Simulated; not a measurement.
Timings for Ta5: PBE, CCSD(T) and more

Ta5 has 5 atoms, and is taken here with a charge of −1 and with spin multiplicity 1. A run at the CCSD(T)/def2-SVPD level (175 basis functions) finished in 14 min, on 4 threads of an Arm Neoverse N1, building on an earlier run.

Neighbour distances: Ta–Ta 2.29 to 4.16 Å. Single points, computed with an electronic-structure code. Settings: no search from other starts; core potential; started from an earlier run. Each run used 4 threads of an Arm Neoverse N1.

Method     Basis                       Energy (hartree)  Correlation energy (hartree)  HOMO–LUMO gap (eV)  Wall time  Notes
LDA        def2-TZVPD (215 functions)  −284.42342        –                             0.45                4.6 s
PBE-D4     def2-TZVPD (215 functions)  −285.07600        –                             0.49                10 s       also forces
B97M-V     def2-TZVPD (215 functions)  −284.79659        –                             0.49                44 s
r²SCAN-D4  def2-TZVPD (215 functions)  −284.97401        –                             0.62                19 s
PBE0-D4    def2-TZVPD (215 functions)  −284.75818        –                             1.68                19 s
ωB97X-V    def2-TZVPD (215 functions)  −284.47855        –                             4.51                2.8 min
MP2        def2-TZVPD (215 functions)  −283.63941        −2.29331                      –                   52 s       no frozen orbitals
CCSD(T)    def2-SVPD (175 functions)   −283.06344        −1.78139                      –                   14 min     no frozen orbitals

No ratio to PBE-D4/def2-TZVPD is drawn for the higher levels, since the runs differ in settings. The highest filled level lies above zero in at least one run, where the extra charge is then held only by the finite basis. The T1 diagnostic reaches 0.088, so coupled cluster is less dependable here than usual.

The CCSD(T)/def2-SVPD run was launched with:
    dft run in.yaml --threads 4 --pin off --events-out ev --progress --plain --max-ram 4787MiB

Each time is the wall time of a single run on a host shared with other jobs, which makes it rough. The times of the program are those of a development build of December 2026. The results hold for the settings shown, and need not be converged.
